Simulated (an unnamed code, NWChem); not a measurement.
C7H16: results and run times by method

C7H16 (SMILES CCC(C)(C)CC) has 23 atoms, and is taken here as neutral and with spin multiplicity 1. A run at the CCSD(T)/cc-pVDZ level (171 basis functions) took 1.9 min in the unnamed code, on 4 threads of an Intel Xeon at 2.5 GHz (Skylake/Cascade Lake).

Neighbour distances: C–C 1.53 to 1.54 Å, C–H 1.09 Å. Single points, computed with the unnamed code. Each run used 4 threads of an Intel Xeon at 2.5 GHz (Skylake/Cascade Lake).

Method     Basis                    Energy (hartree)  Dipole (D)  Wall time  Notes
PBE-D4     def2-TZVPP               −276.10287        0.05        22 s       also forces
r²SCAN-D4  def2-TZVPP               −276.31856        0.05        30 s       also forces
B3LYP-D4   def2-TZVPP               −276.53658        0.04        37 s       also forces
PBE0-D4    def2-TZVPP               −276.16039        0.04        34 s       also forces
ωB97M-V    def2-TZVPP               −276.32292        0.04        59 s       also forces
B2PLYP     def2-TZVPP               −276.21624        –           42 s
MP2        cc-pVTZ (427 functions)  −275.74495        –           32 s
CCSD(T)    cc-pVDZ (171 functions)  −275.57606        –           1.9 min

On like hardware and at like settings, r²SCAN-D4/def2-TZVPP took about 1.4 times as long as PBE-D4/def2-TZVPP, and ωB97M-V/def2-TZVPP about 2.7 times. No ratio to PBE-D4/def2-TZVPP is drawn for B2PLYP/def2-TZVPP, MP2/cc-pVTZ or CCSD(T)/cc-pVDZ, since the runs differ in settings.

Another geometry was used too. Neighbour distances: C–C 1.52 to 1.54 Å, C–H 1.09 to 1.10 Å. Single points with forces, computed with NWChem 7.3.0.

Method     Basis                    Energy (hartree)  Correlation energy (hartree)  HOMO–LUMO gap (eV)  Dipole (D)  Notes
BP86       6-31+G* (158 functions)  −276.37007        –                             7.17                0.07
CAM-B3LYP  pcseg-1 (178 functions)  −276.16288        –                             –                   0.06
MP2        6-31G** (178 functions)  −275.44803        −1.02939                      –                   –           7 frozen orbitals

No ratio to BP86/6-31+G* is drawn for CAM-B3LYP/pcseg-1 or MP2/6-31G**, since the runs differ in hardware and settings.

The CCSD(T)/cc-pVDZ run was launched with:
    dft run input.yaml --threads 4 --pin off --max-ram 11264MiB --backend cpu --events-out ev --progress --plain --runs-dir out

Times are wall-clock times, each measured once on a shared host, where other jobs can slow it. The times of the unnamed code are those of a development build of December 2026. Unless noted, its times include a search for a lower state from other starts. Results belong to these settings; their convergence is not shown here.
